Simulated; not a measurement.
# How long does r²SCAN take for C2H4F3Si?

C2H4F3Si (SMILES F[CH+]C[SiH](F)F) has 10 atoms, and is taken here with a charge of +1 and with spin multiplicity 1. A run at the r²SCAN-D4/def2-SVP level (108 basis functions) finished in 1.2 s, on 2 threads of an Intel Xeon 6975P-C (Granite Rapids).

Neighbour distances include: Si–F 1.57 Å, Si–C 2.11 Å, C–F 1.29 Å, C–C 1.38 Å. Single points, computed with an electronic-structure code. Each one ran with 2 threads of an Intel Xeon 6975P-C (Granite Rapids).
- r²SCAN-D4 (def2-SVP, 108 functions; no search from other starts): 1.2 s; energy −666.84387 hartree, HOMO–LUMO gap 4.87 eV
- HF (STO-3G, 38 functions): 0.18 s; energy −656.65593 hartree

No ratio is drawn from the two times, since the runs differ in settings.

The r²SCAN-D4/def2-SVP run was launched with `dft run input.yaml --threads 2 --pin off --max-ram 4350MiB --events-out events.jsonl --progress --plain --runs-dir runs`.

Each time is the wall time of a single run on a shared host, where other jobs can slow it. The times of the program are those of a development build of December 2026. Unless noted, its times include a search for a lower state from other starts. Results belong to these settings; their convergence is not shown here.
